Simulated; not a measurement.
# Timings for SnH3S: PBE, CCSD(T) and more

SnH3S has 5 atoms, and is taken here with a charge of −1 and with spin multiplicity 1. A run at the CCSD(T)/def2-TZVPPD level (158 basis functions) finished in 36 s, on 2 threads of an Intel Xeon Platinum 8375C (Ice Lake). Every run below took under a minute.

Neighbour distances: Sn–S 2.48 Å, S–H 1.35 Å, H–H 0.75 Å. No bond of normal length joins SnHS and H2, which come within 2.91 Å. Single points, computed with an electronic-structure code. Settings: def2-TZVPPD (158 functions); core potential. Each run used 2 threads of an Intel Xeon Platinum 8375C (Ice Lake).
- PBE-D4: 2.9 s; energy −614.14499 hartree
- r²SCAN-D4: 4.4 s; energy −614.36794 hartree
- B3LYP-D4: 4.4 s; energy −614.42898 hartree
- PBE0-D4: 4.3 s; energy −614.18369 hartree, HOMO–LUMO gap 1.32 eV
- ωB97M-V: 20 s; energy −614.23661 hartree
- CCSD(T) (9 frozen orbitals): 36 s; energy −613.20044 hartree, correlation energy −0.56713 hartree

With matching settings and hardware, r²SCAN-D4 took about 1.5 times as long as PBE-D4, ωB97M-V about 6.7 times and CCSD(T) about 12 times. The highest filled level lies above zero in at least one run, where the extra charge is then held only by the finite basis.

The CCSD(T) run was launched with `dft run in.yaml --threads 2 --pin off --events-out ev --progress --plain --max-ram 4352MiB`.

Each time is the wall time of a single run on a host shared with other jobs, which makes it rough. The program was a development build of December 2026, and later builds may differ in speed. Unless noted, its times include a search for a lower state from other starts. Results belong to these settings; their convergence is not shown here.
